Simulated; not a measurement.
# The cost of calculations on InGeAsH6

InGeAsH6 (SMILES [AsH3+][GeH-][InH2]) has 9 atoms, and is taken here as neutral and with spin multiplicity 1. A run at the r²SCAN-D4/def2-SVP level (120 basis functions) took 1.3 s, on 2 threads of an Intel Xeon 6975P-C (Granite Rapids). Every run below took under ten seconds.

Neighbour distances include: In–Ge 2.72 Å, Ge–As 2.49 Å, In–H 1.82 to 1.90 Å, As–H 1.48 to 1.49 Å. Single points, computed with an electronic-structure code. Each run used 2 threads of an Intel Xeon 6975P-C (Granite Rapids).

| Method | Basis | Energy (hartree) | HOMO–LUMO gap (eV) | Wall time | Notes |
| --- | --- | --- | --- | --- | --- |
| r²SCAN-D4 | def2-SVP (120 functions) | −4506.07384 | 3.42 | 1.3 s | no search from other starts; core potential |
| HF | STO-3G (69 functions) | −9947.30419 | – | 0.60 s |  |

No ratio is drawn from the two times, since the runs differ in settings.

The r²SCAN-D4/def2-SVP run was launched with `dft run input.yaml --threads 2 --pin off --max-ram 4350MiB --events-out events.jsonl --progress --plain --runs-dir runs`.

Times are wall-clock times, each measured once on a shared host, where other jobs can slow it. The times of the program are those of a development build of December 2026. Unless noted, its times include a search for a lower state from other starts. Results belong to these settings; their convergence is not shown here.
